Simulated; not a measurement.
# What PBE and PBE0 cost for In3H3I6

In3H3I6 has 12 atoms, and is taken here with a charge of +1 and with spin multiplicity 2. A run at the PBE0-D4/def2-TZVP level (468 basis functions) needed 9.5 s, on one NVIDIA H100 GPU and 2 threads of an AMD EPYC 7R13 (Zen 3). Every run below took under ten seconds.

Neighbour distances: In–I 2.68 to 2.69 Å, In–H 1.91 Å. Single points, run with an electronic-structure code. Settings: def2-TZVP (468 functions); unrestricted; no search from other starts; density fitting; core potential. Each one ran with one NVIDIA H100 GPU and 2 threads of an AMD EPYC 7R13 (Zen 3).
- PBE-D4 (started from an earlier run): 9.5 s; energy −2358.44332 hartree
- HF (started from an earlier run): 6.0 s; energy −2349.37796 hartree
- PBE0-D4: 9.5 s; energy −2358.57637 hartree

No ratio to PBE-D4 is drawn for PBE0-D4, since the runs differ in settings.

The PBE0-D4 run was launched with `dft run in.yaml --threads 2 --pin off --events-out ev --progress --plain --max-ram 32768MiB --backend cuda --devices 0, --max-vram 18GiB`.

Each time is the wall time of a single run on a shared host, where other jobs can slow it. Other jobs may have used the GPU too. The times of the program are those of a development build of December 2026. The results hold for the settings shown, and need not be converged.
